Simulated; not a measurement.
# How long does r²SCAN take for Cs2HgInCl6?

The system is a crystal of composition Cs2HgInCl6. A run at the r²SCAN level (10 atoms, 4×4×4 k mesh) needed 63 s, on 2 threads of an Arm Neoverse N1. Every run below took under five minutes.

Cell: 10 atoms, space group Fm-3m, edges of 7.721 Å, angles of 60°, 32.54 Å³ per atom. Single points with forces, stress, Bader charges and fields on a grid, run with an electronic-structure code. Settings: plane waves to 500 eV with PAW; a 4×4×4 k mesh; no spin polarisation. Each run used 2 threads of an Arm Neoverse N1.

| Method | Gap (eV) | Pressure (GPa) | Largest force (eV/Å) | Wall time |
| --- | --- | --- | --- | --- |
| PBEsol | none | −1.8 | 0.061 | 61 s |
| r²SCAN | none | −1.2 | 0.143 | 63 s |

No ratio is drawn from the two times, since the runs differ in settings.

The r²SCAN run was launched with `dft run input.yaml --threads 2 --pin off --max-ram 4096MiB --backend cpu --events-out ev --progress --plain --runs-dir out`.

Times are wall-clock times, each measured once on a host shared with other jobs, which makes it rough. The program was a development build of December 2026, and later builds may differ in speed. The results hold for the settings shown, and need not be converged.
